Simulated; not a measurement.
# How long does CCSD(T) take for GaNH4S?

GaNH4S has 7 atoms, and is taken here as neutral and with spin multiplicity 1. A run at the CCSD(T)/def2-TZVPP level (177 basis functions) finished in 21 s, on 2 threads of an Intel Xeon 6975P-C (Granite Rapids).

Neighbour distances include: Ga–S 2.20 Å, Ga–N 1.81 Å, Ga–H 1.55 Å, S–H 1.34 Å. Single points, computed with an electronic-structure code. Each one ran with 2 threads of an Intel Xeon 6975P-C (Granite Rapids).

| Method | Basis | Energy (hartree) | Correlation energy (hartree) | HOMO–LUMO gap (eV) | Wall time | Notes |
| --- | --- | --- | --- | --- | --- | --- |
| BLYP-D4 | def2-TZVPP (177 functions) | −2380.35230 | – | – | 1.8 s |  |
| PBE-D4 | def2-TZVPP (177 functions) | −2379.76746 | – | – | 1.5 s |  |
| B97M-V | def2-TZVPP (177 functions) | −2379.81829 | – | – | 4.8 s |  |
| r²SCAN-D4 | def2-TZVPP (177 functions) | −2380.23061 | – | – | 3.0 s |  |
| HF | STO-3G (36 functions) | −2350.17376 | – | – | 0.15 s |  |
| B3LYP-D4 | def2-TZVPP (177 functions) | −2380.37803 | – | – | 2.8 s |  |
| PBE0-D4 | def2-TZVPP (177 functions) | −2379.84391 | – | 6.74 | 2.7 s |  |
| ωB97M-V | def2-TZVPP (177 functions) | −2380.14314 | – | – | 6.0 s |  |
| PBE-QIDH | def2-TZVPP (177 functions) | −2379.41194 | – | – | 3.7 s | 15 frozen orbitals |
| MP2 | def2-QZVPP (336 functions) | −2378.61453 | −0.90501 | – | 12 s | 15 frozen orbitals |
| RPA@PBE | def2-TZVPP (177 functions) | −2378.61192 | −1.01151 | – | 3.8 s | 15 frozen orbitals |
| CCSD(T) | def2-TZVPP (177 functions) | −2378.33195 | −0.67713 | – | 21 s | 15 frozen orbitals |

With matching settings and hardware, PBE-QIDH/def2-TZVPP took about 2.5 times as long as PBE-D4/def2-TZVPP, RPA@PBE/def2-TZVPP about 2.5 times and CCSD(T)/def2-TZVPP about 14 times. No ratio to PBE-D4/def2-TZVPP is drawn for MP2/def2-QZVPP, since the runs differ in settings.

The CCSD(T)/def2-TZVPP run was launched with `dft run in.yaml --threads 2 --pin off --events-out ev --progress --plain --max-ram 4352MiB`.

Times are wall-clock times, each measured once on a shared host, where other jobs can slow it. The times of the program are those of a development build of December 2026. Unless noted, its times include a search for a lower state from other starts. The results hold for the settings shown, and need not be converged.
